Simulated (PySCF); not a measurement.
# What B97-2 and PBE0 cost for C7H8N2O

C7H8N2O (SMILES O=Cc1ccnn1C1CC1) has 18 atoms, and is taken here as neutral and with spin multiplicity 1. An NMR calculation at the PBE0/pcSseg-1 level (210 basis functions) took 32 s in PySCF, on 1 thread of an Arm Neoverse V2. Every run below took under a minute.

Neighbour distances include: C–O 1.21 Å, N–N 1.32 Å, C–N 1.33 to 1.44 Å, C–C 1.40 to 1.50 Å. NMR calculations, computed with PySCF 2.14.0 (with in-house routines). Settings: pcSseg-1 (210 functions); density fitting. Hardware for each run: 1 thread of an Arm Neoverse V2.

| Method | Mean C shielding (ppm) | Mean H shielding (ppm) | HOMO–LUMO gap (eV) | Wall time | Notes |
| --- | --- | --- | --- | --- | --- |
| B97-2 | 93.6 | 27.11 | 5.15 | 31 s |  |
| PBE0 | 91.3 | 26.83 | 5.37 | 32 s | continuum solvent, water |

No ratio is drawn from the two times, since the runs differ in settings.

Each time is the wall time of a single run on a host shared with other jobs, which makes it rough. Results belong to these settings; their convergence is not shown here.
